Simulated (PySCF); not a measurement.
# C8H13NO3Si: results and run times by method

C8H13NO3Si (SMILES COC(=O)c1ncoc1[Si](C)(C)C) has 26 atoms, and is taken here as neutral and with spin multiplicity 1. An NMR calculation at the PBE0/6-31G* level (212 basis functions) finished in 56 s in PySCF, on 1 thread of an Arm Neoverse V1.

Neighbour distances include: Si–C 1.90 to 1.91 Å, C–O 1.21 to 1.42 Å, C–N 1.29 to 1.37 Å, C–C 1.38 to 1.46 Å. NMR calculation, computed with PySCF 2.14.0 (with in-house routines). Settings: 6-31G* (212 functions); density fitting. PBE0 took 56 s on 1 thread of an Arm Neoverse V1. Result: mean C shielding 115.8 ppm, mean H shielding 30.65 ppm, HOMO–LUMO gap 6.14 eV.

Another geometry was used too. Neighbour distances include: Si–C 1.92 to 1.94 Å, C–O 1.24 to 1.43 Å, C–N 1.30 to 1.37 Å, C–C 1.38 to 1.44 Å. Single point, run with PySCF 2.14.0 (with in-house routines). Settings: 6-31G* (212 functions); density fitting. B97-D took 69 s on 1 thread of an Arm Neoverse V1. Result: energy −882.13793 hartree, HOMO–LUMO gap 3.86 eV, dipole 1.72 D.

Each time is the wall time of a single run on a shared host, where other jobs can slow it. Results belong to these settings; their convergence is not shown here.
